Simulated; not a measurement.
# C6H9Ga: results and run times by method

C6H9Ga has 16 atoms, and is taken here as neutral and with spin multiplicity 1. A run at the CCSD(T)/def2-SVP level (161 basis functions) needed 59 s, on 4 threads of an Arm Neoverse V1, building on an earlier run. Every run below took under a minute.

Neighbour distances: Ga–C 1.96 to 1.97 Å, C–C 1.34 Å, C–H 1.10 Å. Single points, computed with an electronic-structure code. Settings: no search from other starts. Each one ran with 4 threads of an Arm Neoverse V1.

| Method | Basis | Energy (hartree) | Correlation energy (hartree) | HOMO–LUMO gap (eV) | Wall time | Notes |
| --- | --- | --- | --- | --- | --- | --- |
| BLYP-D4 | def2-TZVP (288 functions) | −2158.89799 | – | 3.88 | 3.5 s | started from an earlier run |
| PBE-D4 | def2-TZVP (288 functions) | −2158.30604 | – | 3.87 | 3.6 s | started from an earlier run |
| B97M-V | def2-TZVP (288 functions) | −2158.54369 | – | 4.31 | 17 s | started from an earlier run |
| r²SCAN-D4 | def2-TZVP (288 functions) | −2158.75306 | – | 4.27 | 7.5 s | started from an earlier run |
| HF | 6-31G (99 functions) | −2155.21787 | – | 11.51 | 0.85 s |  |
| B3LYP-D4 | 6-31G (99 functions) | −2158.52417 | – | 5.56 | 1.9 s |  |
| PBE0-D4 | def2-TZVP (288 functions) | −2158.37149 | – | 5.95 | 6.5 s | started from an earlier run |
| MP2 | def2-TZVP (288 functions) | −2156.87421 | −1.16975 | – | 7.0 s | 15 frozen orbitals; started from an earlier run |
| RPA@PBE | def2-TZVP (288 functions) | −2157.52557 | −1.90463 | – | 11 s | 15 frozen orbitals; started from an earlier run |
| CCSD(T) | def2-SVP (161 functions) | −2156.30784 | −1.10604 | – | 59 s | 15 frozen orbitals; started from an earlier run |

No ratio to PBE-D4/def2-TZVP is drawn for the higher levels, because of different settings or a start from an earlier run.

The CCSD(T)/def2-SVP run was launched with `dft run in.yaml --threads 4 --pin off --events-out ev --progress --plain --max-ram 4787MiB`.

Times are wall-clock times, each measured once on a host shared with other jobs, which makes it rough. The program was a development build of December 2026, and later builds may differ in speed. Results belong to these settings; their convergence is not shown here.
